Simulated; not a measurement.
# What PBE0 and CCSD(T) cost for GeSi2SbH5

GeSi2SbH5 has 9 atoms, and is taken here as neutral and with spin multiplicity 1. A run at the CCSD(T)/def2-SVP level (119 basis functions) took 27 s, on 2 threads of an AMD EPYC 7R43 (Zen 3).

Neighbour distances include: Ge–Sb 2.82 Å, Si–Sb 2.52 to 2.57 Å, Ge–Si 2.44 to 2.77 Å, Ge–H 1.85 Å. Single points, computed with an electronic-structure code. Settings: core potential. Hardware for each run: 2 threads of an AMD EPYC 7R43 (Zen 3).
- PBE0 (def2-TZVPD, 241 functions; also forces): 19 s; energy −2898.78335 hartree, HOMO–LUMO gap 4.46 eV, dipole 0.65 D
- MP2 (def2-TZVPP, 252 functions; 23 frozen orbitals): 15 s; energy −2896.26340 hartree, correlation energy −0.85169 hartree
- CCSD(T) (def2-SVP, 119 functions; 23 frozen orbitals): 27 s; energy −2895.53991 hartree, correlation energy −0.60700 hartree

No ratio to PBE0/def2-TZVPD is drawn for MP2/def2-TZVPP or CCSD(T)/def2-SVP, since the runs differ in settings.

The CCSD(T)/def2-SVP run was launched with `dft run input.yaml --threads 2 --pin off --max-ram 4350MiB --events-out events.jsonl --progress --plain --runs-dir runs`.

Each time is the wall time of a single run on a shared host, where other jobs can slow it. The times of the program are those of a development build of December 2026. Unless noted, its times include a search for a lower state from other starts. Results belong to these settings; their convergence is not shown here.
